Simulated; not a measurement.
# C5H6N2O2 at 3 levels of theory: results, times and hardware

C5H6N2O2 (SMILES CC(=O)Oc1cnc[nH]1) has 15 atoms, and is taken here as neutral and with spin multiplicity 1. A run at the CCSD(T)/def2-SVP level (156 basis functions) needed 67 s, on 4 threads of an Arm Neoverse V1. Every run below took under five minutes.

Neighbour distances include: C–O 1.21 to 1.36 Å, C–N 1.31 to 1.37 Å, C–C 1.38 to 1.50 Å, N–H 1.02 Å. Single points, run with an electronic-structure code. Each run used 4 threads of an Arm Neoverse V1.
- MP2 (def2-TZVPP, 363 functions; 9 frozen orbitals): 12 s; energy −453.28814 hartree, correlation energy −1.65677 hartree
- CCSD(T) (def2-SVP, 156 functions; 9 frozen orbitals): 67 s; energy −452.54430 hartree, correlation energy −1.43245 hartree

No cost ratio is given, since the runs differ in settings.

Another geometry was used too. Neighbour distances include: C–O 1.20 to 1.37 Å, C–N 1.30 to 1.37 Å, C–C 1.37 to 1.50 Å, N–H 1.01 Å. Single point, computed with an electronic-structure code. Settings: def2-SVP (156 functions); no search from other starts. r²SCAN-D4 took 2.2 s on 4 threads of an Arm Neoverse V1. Result: energy −453.51894 hartree.

The CCSD(T)/def2-SVP run was launched with `dft run input.yaml --threads 4 --pin off --max-ram 7830MiB --events-out events.jsonl --progress --plain --runs-dir runs`.

Times are wall-clock times, each measured once on a host shared with other jobs, which makes it rough. The program was a development build of December 2026, and later builds may differ in speed. Unless noted, its times include a search for a lower state from other starts. Results belong to these settings; their convergence is not shown here.
